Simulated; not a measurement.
# The cost of calculations on C2H2FGaS

C2H2FGaS (SMILES [F][Ga]1[CH]=C[S]1) has 7 atoms, and is taken here as neutral and with spin multiplicity 1. A run at the r²SCAN-D4/def2-SVP level (102 basis functions) took 4.5 s, on 1 thread of an Intel Xeon Platinum 8259CL (Cascade Lake). Every run below took under ten seconds.

Neighbour distances include: Ga–S 2.37 Å, Ga–F 1.77 Å, Ga–C 2.06 Å, C–S 1.74 Å. Single points, computed with an electronic-structure code. Each run used 1 thread of an Intel Xeon Platinum 8259CL (Cascade Lake).
- r²SCAN-D4 (def2-SVP, 102 functions; no search from other starts): 4.5 s; energy −2499.69571 hartree, HOMO–LUMO gap 3.16 eV
- HF (STO-3G, 44 functions): 0.99 s; energy −2468.01940 hartree

No ratio is drawn from the two times, since the runs differ in settings.

The r²SCAN-D4/def2-SVP run was launched with `dft run input.yaml --threads 1 --pin off --max-ram 2610MiB --events-out events.jsonl --progress --plain --runs-dir runs`.

Each time is the wall time of a single run on a host shared with other jobs, which makes it rough. The program was a development build of December 2026, and later builds may differ in speed. Unless noted, its times include a search for a lower state from other starts. The results hold for the settings shown, and need not be converged.
